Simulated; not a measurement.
# CH2NaOSi: results and run times by method

CH2NaOSi has 6 atoms, and is taken here with a charge of −1 and with spin multiplicity 1. A run at the r²SCAN-D4/def2-SVPD level (101 basis functions) finished in 1.9 s, on 2 threads of an Arm Neoverse V2. Every run below took under ten seconds.

Neighbour distances include: Na–Si 2.66 Å, Si–O 1.66 Å, Si–C 1.86 Å, Na–O 2.07 Å. No bond of normal length joins CHNaOSi and H, which come within 2.12 Å. Single points, computed with an electronic-structure code. Each run used 2 threads of an Arm Neoverse V2.

| Method | Basis | Energy (hartree) | Wall time | Notes |
| --- | --- | --- | --- | --- |
| r²SCAN-D4 | def2-SVPD (101 functions) | −565.87192 | 1.9 s | no search from other starts |
| HF | STO-3G (30 functions) | −557.42158 | 0.08 s |  |

No ratio is drawn from the two times, since the runs differ in settings.

The r²SCAN-D4/def2-SVPD run was launched with `dft run input.yaml --threads 2 --pin off --max-ram 4350MiB --events-out events.jsonl --progress --plain --runs-dir runs`.

Times are wall-clock times, each measured once on a shared host, where other jobs can slow it. The program was a development build of December 2026, and later builds may differ in speed. Unless noted, its times include a search for a lower state from other starts. Results belong to these settings; their convergence is not shown here.
